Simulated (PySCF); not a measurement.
# C3H4O3: results and run times by method

C3H4O3 (SMILES CC(=O)OC=O) has 10 atoms, and is taken here as neutral and with spin multiplicity 1. An NMR calculation at the PBE0/pcSseg-1 level (122 basis functions) needed 7.8 s in PySCF, on 1 thread of an Arm Neoverse V2. Every run below took under ten seconds.

Neighbour distances: C–O 1.18 to 1.39 Å, C–C 1.50 Å, C–H 1.09 to 1.10 Å. NMR calculations, run with PySCF 2.14.0 (with in-house routines). Settings: pcSseg-1 (122 functions); density fitting. Hardware for each run: 1 thread of an Arm Neoverse V2.
- PBE0 (also field gradients): 7.8 s; mean C shielding 69.4 ppm, mean H shielding 28.09 ppm, HOMO–LUMO gap 6.93 eV
- WP04: 7.6 s; mean C shielding 56.4 ppm, mean H shielding 28.38 ppm, HOMO–LUMO gap 5.74 eV

No cost ratio is given, since the runs differ in settings.

Times are wall-clock times, each measured once on a shared host, where other jobs can slow it. The results hold for the settings shown, and need not be converged.
